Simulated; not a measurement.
# The cost of calculations on BSi9H15

BSi9H15 has 25 atoms, and is taken here as neutral and with spin multiplicity 1. A run at the CCSD(T)/def2-TZVPP level took 2.0 min, on one NVIDIA H100 GPU and 4 threads of an AMD EPYC 7R13 (Zen 3). Every run below took under five minutes.

Neighbour distances: Si–Si 2.34 to 2.45 Å, B–Si 1.94 Å, Si–H 1.50 Å, B–H 1.21 Å. Single points, run with an electronic-structure code. Settings: def2-TZVPP. Each one ran with one NVIDIA H100 GPU and 4 threads of an AMD EPYC 7R13 (Zen 3).

| Method | Energy (hartree) | Dipole (D) | Wall time | Notes |
| --- | --- | --- | --- | --- |
| LDA | −2628.64964 | 1.04 | 4.5 s | also forces |
| PBE-D4 | −2638.08318 | 0.95 | 4.7 s | also forces |
| B97M-V | −2638.80182 | 0.73 | 9.3 s | also forces |
| r²SCAN-D4 | −2639.19654 | 0.88 | 5.5 s | also forces |
| B3LYP-D4 | −2639.67929 | 0.85 | 5.5 s | also forces |
| PBE0-D4 | −2638.35029 | 0.87 | 5.3 s | also forces |
| ωB97M-V | −2639.18849 | 0.82 | 9.1 s | also forces |
| PBE-QIDH | −2637.52585 | – | 7.7 s |  |
| MP2 | −2635.10821 | – | 7.0 s |  |
| CCSD(T) | −2635.32512 | – | 2.0 min |  |

No ratio to PBE-D4 is drawn for the higher levels, because of different settings or a GPU on a shared host.

Each time is the wall time of a single run on a shared host, where other jobs can slow it. Other jobs may have used the GPU too. The times of the program are those of a development build of December 2026. Unless noted, its times include a search for a lower state from other starts. Results belong to these settings; their convergence is not shown here.
